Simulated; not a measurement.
How long does CCSD(T) take for C4H4F4O?

C4H4F4O (SMILES FC(F)(F)C1(F)CCO1) has 13 atoms, and is taken here as neutral and with spin multiplicity 1. A run at the CCSD(T)/def2-SVP level (146 basis functions) needed 2.6 min, on 2 threads of an Intel Xeon at 2.5 GHz (Skylake/Cascade Lake). Every run below took under five minutes.

Neighbour distances: C–F 1.33 to 1.36 Å, C–O 1.40 to 1.45 Å, C–C 1.53 to 1.54 Å, C–H 1.10 Å. Single points, computed with an electronic-structure code. Hardware for each run: 2 threads of an Intel Xeon at 2.5 GHz (Skylake/Cascade Lake).

Method   Basis                       Energy (hartree)  Correlation energy (hartree)  Wall time  Notes
MP2      def2-TZVPP (335 functions)  −628.53119        −1.86691                      40 s       9 frozen orbitals
CCSD(T)  def2-SVP (146 functions)    −627.42362        −1.52297                      2.6 min    9 frozen orbitals

No cost ratio is given, since the runs differ in settings.

Another geometry was used too. Neighbour distances: C–F 1.33 to 1.37 Å, C–O 1.39 to 1.44 Å, C–C 1.53 to 1.54 Å, C–H 1.09 Å. Single point, computed with an electronic-structure code. Settings: def2-SVP (146 functions); no search from other starts. r²SCAN-D4 took 5.7 s on 2 threads of an Intel Xeon at 2.5 GHz (Skylake/Cascade Lake). Result: energy −628.63849 hartree, HOMO–LUMO gap 8.28 eV.

The CCSD(T)/def2-SVP run was launched with:
    dft run input.yaml --threads 2 --pin off --max-ram 5220MiB --events-out events.jsonl --progress --plain --runs-dir runs

Times are wall-clock times, each measured once on a host shared with other jobs, which makes it rough. The program was a development build of December 2026, and later builds may differ in speed. Unless noted, its times include a search for a lower state from other starts. Results belong to these settings; their convergence is not shown here.
